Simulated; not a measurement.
# CH4CuGaOSi: results and run times by method

CH4CuGaOSi has 9 atoms, and is taken here as neutral and with spin multiplicity 1. A run at the CCSD(T)/def2-SVP level (129 basis functions) finished in 52 s, on 2 threads of an Arm Neoverse V1. Every run below took under a minute.

Neighbour distances include: Cu–Ga 2.59 Å, Ga–O 2.01 Å, Cu–O 1.96 Å, Si–O 1.68 Å. Single points, computed with an electronic-structure code. Each one ran with 2 threads of an Arm Neoverse V1.

| Method | Basis | Energy (hartree) | Correlation energy (hartree) | HOMO–LUMO gap (eV) | Dipole (D) | Wall time | Notes |
| --- | --- | --- | --- | --- | --- | --- | --- |
| PBE0 | def2-TZVPD (258 functions) | −3969.94086 | – | 4.25 | 2.17 | 21 s | also forces |
| MP2 | def2-TZVPP (272 functions) | −3967.86661 | −1.63305 | – | – | 21 s | 21 frozen orbitals |
| CCSD(T) | def2-SVP (129 functions) | −3966.56753 | −1.05679 | – | – | 52 s | 21 frozen orbitals |

No ratio to PBE0/def2-TZVPD is drawn for MP2/def2-TZVPP or CCSD(T)/def2-SVP, since the runs differ in settings.

Another geometry was used too. Neighbour distances include: Cu–Ga 2.72 Å, Ga–O 1.91 Å, Cu–O 1.91 Å, Si–O 1.65 Å. Single point, run with an electronic-structure code. Settings: def2-SVP (129 functions); no search from other starts. r²SCAN-D4 took 3.9 s on 2 threads of an Arm Neoverse V1. Result: energy −3969.85489 hartree.

The CCSD(T)/def2-SVP run was launched with `dft run input.yaml --threads 2 --pin off --max-ram 4350MiB --events-out events.jsonl --progress --plain --runs-dir runs`.

Times are wall-clock times, each measured once on a host shared with other jobs, which makes it rough. The times of the program are those of a development build of December 2026. Unless noted, its times include a search for a lower state from other starts. The results hold for the settings shown, and need not be converged.
